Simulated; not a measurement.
# B33As31: results and run times by method

The system is a supercell of composition B33As31 with a charge of −1 per cell. A run at the HSE06 level (64 atoms, 1×1×1 shifted k mesh) took 50 s, on one NVIDIA GB300 GPU and 8 threads of an Arm Neoverse V2. Every run below took under a minute.

Cell: 64 atoms, edges of 9.536 Å, angles of 90°, 13.55 Å³ per atom. Single point with forces, populations and analysis of states, computed with an electronic-structure code. Settings: plane waves to 420 eV with PAW; a 1×1×1 shifted k mesh; spin-polarised; symmetry off. HSE06 took 50 s on one NVIDIA GB300 GPU and 8 threads of an Arm Neoverse V2. Result: largest force 0.395 eV/Å.

At one k point in this cell, the results of HSE06 may be off.

Starting cell: 64 atoms, edges of 9.536 Å, angles of 90°, 13.55 Å³ per atom. Its atoms' positions may differ from those above. Relaxation of the atoms, computed with an electronic-structure code. Further output: populations. Settings: plane waves to 420 eV with PAW; a 1×1×1 shifted k mesh; spin-polarised; symmetry off. PBEsol took 11 s on one NVIDIA GB300 GPU and 8 threads of an Arm Neoverse V2. Result: gap 0.11 eV, net moment 0.99 μB.

The HSE06 run was launched with `dft run in.yaml --threads 8 --pin off --max-ram 118750MiB --runs-dir r --events-out ev --progress --plain --backend cuda --devices 0,`.

Times are wall-clock times, each measured once on a host shared with other jobs, which makes it rough. Other jobs may have used the GPU too. The times of the program are those of a development build of December 2026. With spin, its times can include a search for a lower state. Gaps lie between the cell's highest filled and lowest empty level on the k mesh. The results hold for the settings shown, and need not be converged.
